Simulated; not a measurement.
# C7H10: results and run times by method

C7H10 has 17 atoms, and is taken here with a charge of +1 and with spin multiplicity 2. A run at the CCSD(T)/def2-TZVPP level (357 basis functions) finished in 86 s, on one NVIDIA H100 GPU and 2 threads of an AMD EPYC 7R13 (Zen 3). Every run below took under five minutes.

Neighbour distances: C–C 1.34 to 1.53 Å, C–H 1.08 to 1.09 Å. Single points, computed with an electronic-structure code. Settings: unrestricted. Each run used one NVIDIA H100 GPU and 2 threads of an AMD EPYC 7R13 (Zen 3).

| Method | Basis | Energy (hartree) | Correlation energy (hartree) | Wall time | Notes |
| --- | --- | --- | --- | --- | --- |
| PBE-D4 | def2-TZVPP (357 functions) | −272.16427 | – | 8.0 s |  |
| r²SCAN-D4 | def2-TZVPP (357 functions) | −272.36488 | – | 7.0 s |  |
| B3LYP-D4 | def2-TZVPP (357 functions) | −272.55742 | – | 7.5 s |  |
| PBE0-D4 | def2-TZVPP (357 functions) | −272.20357 | – | 7.5 s |  |
| ωB97M-V | def2-TZVPP (357 functions) | −272.39146 | – | 8.5 s |  |
| B2PLYP | def2-TZVPP (357 functions) | −272.26853 | – | 6.0 s | 7 frozen orbitals |
| MP2 | def2-QZVPP (699 functions) | −271.87928 | −1.16122 | 13 s | 7 frozen orbitals |
| CCSD(T) | def2-TZVPP (357 functions) | −271.91199 | −1.20592 | 86 s | 7 frozen orbitals |

No ratio to PBE-D4/def2-TZVPP is drawn for the higher levels, because of different settings or searches for a lower state.

The CCSD(T)/def2-TZVPP run was launched with `dft run in.yaml --threads 2 --pin off --events-out ev --progress --plain --max-ram 22528MiB --backend cuda --devices 0, --max-vram 18GiB`.

Times are wall-clock times, each measured once on a host shared with other jobs, which makes it rough. Other jobs may have used the GPU too. The times of the program are those of a development build of December 2026. Unless noted, its times include a search for a lower state from other starts. Results belong to these settings; their convergence is not shown here.
